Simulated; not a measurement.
# CH6AlFO2Si at 11 levels of theory: results, times and hardware

CH6AlFO2Si (SMILES C[O][Al]([F])[O][SiH3]) has 12 atoms, and is taken here as neutral and with spin multiplicity 1. A run at the CCSD(T)/def2-TZVPP level (292 basis functions) needed 3.7 s, on one NVIDIA H100 GPU and 2 threads of an AMD EPYC 7R13 (Zen 3). Every run below took under a minute.

Neighbour distances include: Al–F 1.64 Å, Si–O 1.63 Å, Al–O 1.67 Å, C–O 1.40 Å. Single points, run with an electronic-structure code. Each one ran with one NVIDIA H100 GPU and 2 threads of an AMD EPYC 7R13 (Zen 3).

| Method | Basis | Energy (hartree) | Correlation energy (hartree) | HOMO–LUMO gap (eV) | Dipole (D) | Wall time | Notes |
| --- | --- | --- | --- | --- | --- | --- | --- |
| LDA | def2-TZVPP (292 functions) | −819.97356 | – | 5.07 | – | 4.1 s |  |
| BLYP-D4 | def2-TZVPP (292 functions) | −824.26133 | – | 5.17 | – | 6.5 s |  |
| B97M-V | def2-TZVPP (292 functions) | −824.08118 | – | 5.72 | – | 9.5 s |  |
| r²SCAN-D4 | def2-TZVPP (292 functions) | −824.10717 | – | 5.99 | 1.97 | 1.8 s | also forces |
| HSE06-D4 | def2-TZVPP (292 functions) | −823.72773 | – | 6.85 | – | 9.5 s |  |
| PBE0-D4 | def2-TZVPP (292 functions) | −823.75426 | – | 7.63 | – | 1.4 s |  |
| ωB97X-V | def2-TZVPP (292 functions) | −824.11453 | – | 12.08 | – | 2.4 s |  |
| PBE-QIDH | def2-TZVPP (292 functions) | −823.54710 | – | – | – | 8.0 s | 14 frozen orbitals |
| MP2 | def2-QZVPP (548 functions) | −822.97714 | −1.17848 | – | – | 3.4 s | 14 frozen orbitals |
| RPA@PBE | def2-TZVPP (292 functions) | −823.43342 | −1.74403 | – | – | 12 s | 14 frozen orbitals |
| CCSD(T) | def2-TZVPP (292 functions) | −822.92860 | −1.16185 | – | – | 3.7 s | 14 frozen orbitals |

No ratio to LDA/def2-TZVPP is drawn for the higher levels, because of different settings or a GPU on a shared host. A busy host probably lengthened the runs of BLYP-D4/def2-TZVPP, HSE06-D4/def2-TZVPP and RPA@PBE/def2-TZVPP.

The CCSD(T)/def2-TZVPP run was launched with `dft run in.yaml --threads 2 --pin off --events-out ev --progress --plain --max-ram 20480MiB --backend cuda --devices 0, --max-vram 18GiB`.

Each time is the wall time of a single run on a shared host, where other jobs can slow it. Other jobs may have used the GPU too. The times of the program are those of a development build of December 2026. Unless noted, its times include a search for a lower state from other starts. The results hold for the settings shown, and need not be converged.
